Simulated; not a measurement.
# Timings for C2H6NaO2: r²SCAN, CCSD(T) and more

C2H6NaO2 has 11 atoms, and is taken here with a charge of +1 and with spin multiplicity 1. A run at the CCSD(T)/def2-SVP level (101 basis functions) finished in 8.1 s, on 2 threads of an Arm Neoverse V2. Every run below took under ten seconds.

Neighbour distances include: Na–O 2.26 Å, Na–C 2.89 Å, C–O 1.43 Å, C–C 1.51 Å. Single points, computed with an electronic-structure code. Each one ran with 2 threads of an Arm Neoverse V2.
- PBE0 (def2-TZVPD, 243 functions; also forces): 6.6 s; energy −392.14826 hartree, HOMO–LUMO gap 7.91 eV
- MP2 (def2-TZVPP, 240 functions; 5 frozen orbitals): 3.9 s; energy −391.77015 hartree, correlation energy −0.99420 hartree
- CCSD(T) (def2-SVP, 101 functions; 5 frozen orbitals): 8.1 s; energy −391.16958 hartree, correlation energy −0.71728 hartree

No ratio to PBE0/def2-TZVPD is drawn for MP2/def2-TZVPP or CCSD(T)/def2-SVP, since the runs differ in settings.

Another geometry was used too. Neighbour distances include: Na–O 2.06 Å, Na–C 2.60 Å, C–O 1.41 Å, C–C 1.52 Å. Single point, run with an electronic-structure code. Settings: def2-SVP (101 functions); no search from other starts. r²SCAN-D4 took 1.6 s on 2 threads of an Arm Neoverse V2. Result: energy −392.02390 hartree.

The CCSD(T)/def2-SVP run was launched with `dft run input.yaml --threads 2 --pin off --max-ram 4350MiB --events-out events.jsonl --progress --plain --runs-dir runs`.

Times are wall-clock times, each measured once on a host shared with other jobs, which makes it rough. The times of the program are those of a development build of December 2026. Unless noted, its times include a search for a lower state from other starts. The results hold for the settings shown, and need not be converged.
